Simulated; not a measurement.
Timings for C2H6BO2: PBE, CCSD(T) and more

C2H6BO2 has 11 atoms, and is taken here as neutral and with spin multiplicity 2. A run at the CCSD(T)/def2-QZVPP level (460 basis functions) needed 91 s, on one NVIDIA H100 GPU and 4 threads of an AMD EPYC 7R13 (Zen 3). Every run below took under five minutes.

Neighbour distances: C–O 1.41 Å, B–O 1.34 to 1.35 Å, C–H 1.10 Å. Single points, run with an electronic-structure code. Settings: unrestricted. Each run used one NVIDIA H100 GPU and 4 threads of an AMD EPYC 7R13 (Zen 3).

Method     Basis                       Energy (hartree)  Dipole (D)  Wall time  Notes
LDA        def2-TZVPP                  −253.11475        1.86        4.6 s      also forces
PBE-D4     def2-TZVPP                  −254.91861        1.79        3.9 s      also forces
B97M-V     def2-TZVPP                  −255.18682        1.73        3.8 s      also forces
r²SCAN-D4  def2-TZVPP                  −255.08809        1.76        2.5 s      also forces
B3LYP-D4   def2-TZVPP                  −255.24712        1.77        3.5 s      also forces
PBE0-D4    def2-TZVPP                  −254.93541        1.77        2.8 s      also forces
ωB97M-V    def2-TZVPP                  −255.11886        1.80        3.7 s      also forces
PBE-QIDH   def2-TZVPP                  −254.89252        –           2.4 s
MP2        def2-TZVPP                  −254.65366        –           1.9 s
CCSD(T)    def2-TZVPP                  −254.72272        –           7.7 s
CCSD(T)    def2-QZVPP (460 functions)  −254.79535        –           91 s

No ratio to PBE-D4/def2-TZVPP is drawn for the higher levels, because of different settings or searches for a lower state.

Another geometry was used too. Neighbour distances: C–O 1.41 Å, B–O 1.34 Å, C–H 1.09 Å. Single points, computed with an electronic-structure code. Settings: def2-TZVPP; unrestricted. Hardware for each run: 4 threads of an Arm Neoverse V2.

Method     Energy (hartree)  Correlation energy (hartree)  Wall time  Notes
revPBE-D4  −255.16468        –                             2.8 s
RPA@PBE    −255.15624        −1.44663                      5.5 s      5 frozen orbitals

No ratio is drawn from the two times, because of searches for a lower state.

The RPA@PBE/def2-TZVPP run was launched with:
    dft run in.yaml --threads 4 --pin off --events-out ev --progress --plain --max-ram 10444MiB

Each time is the wall time of a single run on a host shared with other jobs, which makes it rough. Other jobs may have used the GPU too. The program was a development build of December 2026, and later builds may differ in speed. Unless noted, its times include a search for a lower state from other starts. Results belong to these settings; their convergence is not shown here.
